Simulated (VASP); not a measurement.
# The cost of calculations on Au2TlS2

The system is a crystal of composition Au2TlS2. A run at the HSE06 level (5 atoms, 3×3×3 k mesh) finished in 20 min in VASP, with 1 MPI rank on an AMD EPYC 7R43 (Zen 3).

Cell: 5 atoms, space group I4/mmm, edges of 4.020, 4.020 and 7.341 Å, angles of 74.1°, 74.1° and 90°, 21.87 Å³ per atom. Single points with forces and stress, computed with VASP 6.6.1. Settings: no spin polarisation.
- PBE (plane waves to 500 eV with PAW (Au, S, Tl_d); 5×5×5 mesh): 41 s with 1 MPI rank on an Intel Xeon (Emerald Rapids); no gap, pressure 8.8 GPa, largest force 1.623 eV/Å
- HSE06 (plane waves to 400 eV with PAW (Au, S, Tl_d); 3×3×3 mesh): 20 min with 1 MPI rank on an AMD EPYC 7R43 (Zen 3); no gap, pressure 7.0 GPa, largest force 1.251 eV/Å

No cost ratio is given, since the runs differ in hardware and settings. The forces show that the atoms are well away from equilibrium. The time of HSE06 includes a first step with PBE, which took 19 s.

Each step of the HSE06 run was launched with `mpirun -np 1 vasp_std > vasp.out`.

Each time is the wall time of a single run on a shared host, where other jobs can slow it. The 3×3×3 mesh is coarse, and a denser one would cost more. Results belong to these settings; their convergence is not shown here.
